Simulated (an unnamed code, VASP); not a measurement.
# Timings for InAs: PBE, HSE06 and more

The system is a crystal of composition InAs. A run at the HSE06 level (2 atoms, 4×4×5 k mesh) needed 73 s in the unnamed code, on one NVIDIA H100 GPU and 2 threads of an AMD EPYC 7R13 (Zen 3).

Cell: 2 atoms, space group P-6m2, edges of 4.731, 4.731 and 2.911 Å, angles of 90°, 90° and 120°, 28.21 Å³ per atom. Single points with forces and stress, run with the unnamed code. Settings: a 4×4×5 k mesh; no spin polarisation.

| Method | Basis | Gap (eV) | Pressure (GPa) | Wall time | Hardware | Notes |
| --- | --- | --- | --- | --- | --- | --- |
| PBE | all-electron LAPW | none | 2.0 | 15 s | 1 thread, Intel Xeon at 2.5 GHz (Skylake/Cascade Lake) |  |
| HF | PAW, 420 eV | none | 4.2 | 22 s | 1 × NVIDIA H100 + 2 threads, AMD EPYC 7R13 (Zen 3) |  |
| HSE06 | PAW, 420 eV | none | 0.3 | 73 s | 1 × NVIDIA H100 + 2 threads, AMD EPYC 7R13 (Zen 3) | also bands on a path |
| PBE0 | PAW, 420 eV | none | 0.2 | 10 s | 1 × NVIDIA H100 + 2 threads, AMD EPYC 7R13 (Zen 3) | also fields on a grid |
| PBEsol0 | PAW, 420 eV | none | −1.7 | 9.9 s | 1 × NVIDIA H100 + 2 threads, AMD EPYC 7R13 (Zen 3) |  |

No ratio to PBE is drawn for HSE06, PBE0 or PBEsol0, since the runs differ in hardware and settings.

The starting cell is the same as above. Relaxations of cell and atoms, computed with VASP 6.6.1. Settings: plane waves to 600 eV with PAW (As, In_d); a 4×4×5 k mesh; no spin polarisation.

| Method | Relaxed volume (Å³/atom) | Gap (eV) |
| --- | --- | --- |
| HF | 29.77 | none |
| B3LYP | 30.07 | none |

Each step of the B3LYP run was launched with `mpirun -np 2 vasp_std > vasp.out`.

Times are wall-clock times, each measured once on a host shared with other jobs, which makes it rough. Other jobs may have used the GPU too. The times of the unnamed code are those of a development build of December 2026. Results belong to these settings; their convergence is not shown here.
